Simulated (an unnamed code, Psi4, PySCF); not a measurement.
# The cost of calculations on HOF

HOF (SMILES OF) has 3 atoms, and is taken here as neutral and with spin multiplicity 1. A run at the CCSD(T)/aug-cc-pVTZ level (115 basis functions) finished in 11 s in the unnamed code, on 1 thread of an Arm Neoverse V2.

Neighbour distances: O–F 1.41 Å, O–H 0.97 Å. Single points, computed with the unnamed code.

| Method | Basis | Energy (hartree) | Correlation energy (hartree) | HOMO–LUMO gap (eV) | Wall time | Hardware | Notes |
| --- | --- | --- | --- | --- | --- | --- | --- |
| BLYP | aug-cc-pVTZ (115 functions) | −175.60363 | – | 4.36 | 3.6 s | 1 thread, Arm Neoverse V2 |  |
| revPBE | aug-cc-pVTZ (115 functions) | −175.56233 | – | 4.39 | 3.3 s | 1 thread, Arm Neoverse V2 |  |
| r²SCAN | aug-cc-pVTZ (115 functions) | −175.53284 | – | 5.20 | 5.1 s | 1 thread, Arm Neoverse V2 |  |
| HF | aug-cc-pVTZ (115 functions) | −174.80941 | – | 15.53 | 2.1 s | 1 thread, Arm Neoverse V2 |  |
| B3LYP | aug-cc-pVTZ (115 functions) | −175.61280 | – | 7.32 | 3.9 s | 1 thread, Arm Neoverse V2 |  |
| HSE06 | aug-cc-pVTZ (115 functions) | −175.42802 | – | 7.25 | 4.2 s | 1 thread, Arm Neoverse V2 |  |
| ωB97M-V | aug-cc-pVTZ (115 functions) | −175.56298 | – | 12.08 | 17 s | 1 thread, Arm Neoverse V2 |  |
| B2PLYP | aug-cc-pVTZ (115 functions) | −175.51360 | – | – | 5.1 s | 1 thread, Arm Neoverse V2 | 2 frozen orbitals |
| MP2 | aug-cc-pVTZ (115 functions) | −175.32642 | −0.51700 | – | 2.6 s | 1 thread, Arm Neoverse V2 | 2 frozen orbitals |
| RPA@PBE | aug-cc-pVTZ (115 functions) | −175.57142 | −0.78657 | – | 6.3 s | 1 thread, Arm Neoverse V2 | 2 frozen orbitals |
| CCSD(T) | aug-cc-pVTZ (115 functions) | −175.35065 | −0.54124 | – | 11 s | 1 thread, Arm Neoverse V2 | 2 frozen orbitals |
| CCSDT | STO-3G (11 functions) | −172.45765 | −0.08870 | – | 0.14 s | 1 thread, Arm Neoverse V1 | 2 frozen orbitals |
| CCSDT(Q) | STO-3G (11 functions) | −172.45772 | −0.08877 | – | 0.16 s | 1 thread, Arm Neoverse V1 | 2 frozen orbitals |
| CCSDTQ | STO-3G (11 functions) | −172.45775 | −0.08880 | – | 1.9 s | 1 thread, Arm Neoverse V1 | 2 frozen orbitals |
| full CI | STO-3G (11 functions) | −172.45775 | – | – | 0.10 s | 1 thread, Arm Neoverse V1 | 2 frozen orbitals |

At the same numerical settings on the same kind of machine, B2PLYP/aug-cc-pVTZ took about 1.4 times as long as BLYP/aug-cc-pVTZ, MP2/aug-cc-pVTZ about 0.72 times and RPA@PBE/aug-cc-pVTZ about 1.7 times. A ratio under one can come from fewer iterations or a quieter host. No ratio to BLYP/aug-cc-pVTZ is drawn for some of the others, since the runs differ in hardware or settings. MP2/aug-cc-pVTZ gives 96 % of the correlation energy of CCSD(T)/aug-cc-pVTZ.

Neighbour distances at the start: O–F 1.41 Å, O–H 0.97 Å. Geometry optimisations, computed with the unnamed code.

| Method | Basis | Energy (hartree) | Correlation energy (hartree) | Dipole (D) | Wall time | Hardware | Notes |
| --- | --- | --- | --- | --- | --- | --- | --- |
| PBE-D4 | def2-TZVPP (76 functions) | −175.45324 | – | 1.91 | 4.0 s | 2 threads, Arm Neoverse N1 |  |
| r²SCAN-D4 | def2-TZVPP (76 functions) | −175.53850 | – | 1.95 | 6.8 s | 2 threads, Arm Neoverse N1 |  |
| B3LYP-D4 | def2-TZVPP (76 functions) | −175.61930 | – | 1.98 | 4.5 s | 2 threads, Arm Neoverse N1 |  |
| B2PLYP | def2-TZVPP (76 functions) | −175.51521 | – | – | 12 s | 2 threads, Arm Neoverse N1 | 2 frozen orbitals |
| MP2 | def2-TZVPP (76 functions) | −175.31792 | −0.50287 | – | 3.0 s | 1 thread, Intel Xeon 6975P-C (Granite Rapids) | 2 frozen orbitals |
| CCSD(T) | cc-pV(T+d)Z | −175.33428 | −0.53053 | – | 29 s | 2 threads, Arm Neoverse V1 | 2 frozen orbitals |

No ratio to PBE-D4/def2-TZVPP is drawn for the higher levels, because of different hardware or settings or possibly different numbers of steps.

Neighbour distances: O–F 1.41 Å, O–H 0.97 Å. Single points, computed with Psi4 1.11. Settings: aug-cc-pVTZ (115 functions).

| Method | Energy (hartree) | Correlation energy (hartree) | HOMO–LUMO gap (eV) | Dipole (D) | Hardware | Notes |
| --- | --- | --- | --- | --- | --- | --- |
| revPBE | −175.56233 | – | 4.39 | 1.80 | 1 thread, Intel Xeon Platinum 8488C (Sapphire Rapids) | also forces |
| TPSS | −175.62970 | – | 4.76 | 1.84 | 1 thread, Intel Xeon Platinum 8488C (Sapphire Rapids) | also forces |
| HF | −174.80941 | – | 15.53 | 2.12 | 1 thread, Intel Xeon 6975P-C (Granite Rapids) | also forces |
| PBE0 | −175.43512 | – | 8.06 | 1.90 | 1 thread, Intel Xeon Platinum 8488C (Sapphire Rapids) | also forces |
| DSD-PBEP86 | −175.37965 | – | – | – | 1 thread, Intel Xeon Platinum 8488C (Sapphire Rapids) | 2 frozen orbitals; density fitting for correlation |
| MP2 | −175.32642 | −0.51700 | – | – | 1 thread, Intel Xeon 6975P-C (Granite Rapids) | 2 frozen orbitals |
| MP3 | −175.32626 | −0.51684 | – | – | 1 thread, Intel Xeon Platinum 8488C (Sapphire Rapids) | 2 frozen orbitals |
| CCSD(T) | −175.35065 | −0.54124 | – | – | 1 thread, Intel Xeon Platinum 8488C (Sapphire Rapids) | 2 frozen orbitals |

MP2 gives 96 % of the correlation energy of CCSD(T).

The geometry is the same as just above. Single points, run with PySCF 2.14.0. Settings: aug-cc-pVTZ (115 functions). Hardware for each run: 1 thread of an Arm Neoverse V2.

| Method | Energy (hartree) | Correlation energy (hartree) | HOMO–LUMO gap (eV) | Dipole (D) | Notes |
| --- | --- | --- | --- | --- | --- |
| PBE | −175.44681 | – | 4.34 | 1.82 |  |
| r²SCAN | −175.53284 | – | 5.20 | 1.87 |  |
| B3LYP | −175.61280 | – | 7.32 | 1.90 |  |
| B2PLYP | −175.51360 | – | – | – | 2 frozen orbitals |
| CCSD(T) | −175.35065 | −0.54124 | – | – | 2 frozen orbitals |

The CCSD(T)/aug-cc-pVTZ (unnamed code) run was launched with `dft run job.yaml --threads 1 --pin off --max-ram 3480MiB --events-out events.jsonl --progress --plain --runs-dir runs`.

Each time is the wall time of a single run on a shared host, where other jobs can slow it. The unnamed code was a development build of December 2026, and later builds may differ in speed. Unless noted, its times include a search for a lower state from other starts. The results hold for the settings shown, and need not be converged.
